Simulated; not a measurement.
# How long does CCSD(T) take for CH2BrNO?

CH2BrNO (SMILES N=C(O)Br) has 6 atoms, and is taken here as neutral and with spin multiplicity 1. A run at the CCSD(T)/def2-TZVPP level (169 basis functions) finished in 52 s, on 2 threads of an Arm Neoverse V2. Every run below took under a minute.

Neighbour distances include: C–Br 1.89 Å, C–O 1.34 Å, C–N 1.25 Å, O–H 0.97 Å. Single points, run with an electronic-structure code. Each run used 2 threads of an Arm Neoverse V2.

| Method | Basis | Energy (hartree) | Correlation energy (hartree) | HOMO–LUMO gap (eV) | Dipole (D) | Wall time | Notes |
| --- | --- | --- | --- | --- | --- | --- | --- |
| LDA | def2-TZVPP (169 functions) | −2738.61648 | – | 5.42 | – | 0.85 s |  |
| revPBE-D4 | def2-TZVPP (169 functions) | −2743.24511 | – | 5.48 | – | 1.6 s |  |
| B97M-V | def2-TZVPP (169 functions) | −2743.00253 | – | 6.27 | – | 7.0 s |  |
| r²SCAN-D4 | def2-TZVPP (169 functions) | −2743.39641 | – | 6.18 | 3.10 | 3.9 s | also forces |
| CAM-B3LYP-D4 | def2-TZVPP (169 functions) | −2743.55803 | – | 10.12 | – | 2.5 s |  |
| HSE06-D4 | def2-TZVPP (169 functions) | −2743.01250 | – | 7.09 | – | 2.2 s |  |
| PBE0-D4 | def2-TZVPP (169 functions) | −2743.01610 | – | 7.87 | – | 2.2 s |  |
| PBE-QIDH | def2-TZVPP (169 functions) | −2742.67516 | – | – | – | 4.0 s | 12 frozen orbitals |
| MP2 | def2-QZVPP (320 functions) | −2742.10280 | −1.23475 | – | – | 12 s | 12 frozen orbitals |
| RPA@PBE | def2-TZVPP (169 functions) | −2742.08013 | −1.32023 | – | – | 3.7 s | 12 frozen orbitals |
| CCSD(T) | def2-TZVPP (169 functions) | −2741.73043 | −0.91946 | – | – | 52 s | 12 frozen orbitals |

At the same numerical settings on the same kind of machine, PBE-QIDH/def2-TZVPP took about 2.5 times as long as revPBE-D4/def2-TZVPP, RPA@PBE/def2-TZVPP about 2.3 times and CCSD(T)/def2-TZVPP about 33 times. No ratio to revPBE-D4/def2-TZVPP is drawn for r²SCAN-D4/def2-TZVPP or MP2/def2-QZVPP, since the runs differ in settings.

The CCSD(T)/def2-TZVPP run was launched with `dft run in.yaml --threads 2 --pin off --events-out ev --progress --plain --max-ram 4352MiB`.

Times are wall-clock times, each measured once on a host shared with other jobs, which makes it rough. The times of the program are those of a development build of December 2026. Unless noted, its times include a search for a lower state from other starts. The results hold for the settings shown, and need not be converged.
